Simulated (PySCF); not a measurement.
# C6H13FGe at 2 levels of theory: results, times and hardware

C6H13FGe (SMILES C[C]1([GeH3])CCC(F)C1) has 21 atoms, and is taken here as neutral and with spin multiplicity 1. An NMR calculation at the PBE0/pcSseg-1 level (225 basis functions) needed 1.9 min in PySCF, on 1 thread of an Intel Xeon at 2.5 GHz. Every run below took under five minutes.

Neighbour distances include: Ge–C 1.99 Å, C–F 1.39 Å, C–C 1.52 to 1.54 Å, Ge–H 1.54 to 1.55 Å. NMR calculations, computed with PySCF 2.14.0 (with in-house routines). Settings: pcSseg-1 (225 functions); density fitting. Each one ran with 1 thread of an Intel Xeon at 2.5 GHz.

| Method | Mean C shielding (ppm) | Mean H shielding (ppm) | HOMO–LUMO gap (eV) | Wall time | Notes |
| --- | --- | --- | --- | --- | --- |
| B97-2 | 136.6 | 29.03 | 8.49 | 1.9 min |  |
| PBE0 | 136.9 | 28.86 | 8.67 | 1.9 min | continuum solvent, water |

No ratio is drawn from the two times, since the runs differ in settings.

Times are wall-clock times, each measured once on a host shared with other jobs, which makes it rough. Results belong to these settings; their convergence is not shown here.
